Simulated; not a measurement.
# The cost of calculations on Hf2B2

Hf2B2 has 4 atoms, and is taken here as neutral and with spin multiplicity 5, which need not be its ground state. A run at the RPA@PBE/def2-TZVP level (142 basis functions) needed 6.0 s, on 4 threads of an Arm Neoverse V1, building on an earlier run. Every run below took under a minute.

Neighbour distances: Hf–Hf 2.72 Å, Hf–B 2.21 Å, B–B 1.63 Å. Single points, computed with an electronic-structure code. Settings: def2-TZVP (142 functions); unrestricted; no search from other starts; core potential; started from an earlier run. Each one ran with 4 threads of an Arm Neoverse V1.

| Method | Energy (hartree) | Correlation energy (hartree) | Wall time | Notes |
| --- | --- | --- | --- | --- |
| PBE-D4 | −145.46598 | – | 3.7 s |  |
| revPBE-D4 | −145.60077 | – | 3.6 s |  |
| r²SCAN-D4 | −145.49121 | – | 20 s |  |
| BHLYP-D4 | −145.20078 | – | 13 s |  |
| LC-ωPBE | −145.38361 | – | 12 s |  |
| PBE0-D4 | −145.38119 | – | 6.5 s |  |
| PBE-QIDH | −145.16933 | – | 17 s | 2 frozen orbitals |
| RPA@PBE | −145.11131 | −1.17340 | 6.0 s | 2 frozen orbitals |

No ratio to PBE-D4 is drawn for the higher levels, because of a start from an earlier run. ⟨S²⟩ of the unrestricted determinant reaches 6.18, against 6.00 for a pure spin state.

The RPA@PBE run was launched with `dft run in.yaml --threads 4 --pin off --events-out ev --progress --plain --max-ram 3916MiB`.

Times are wall-clock times, each measured once on a host shared with other jobs, which makes it rough. The times of the program are those of a development build of December 2026. Results belong to these settings; their convergence is not shown here.
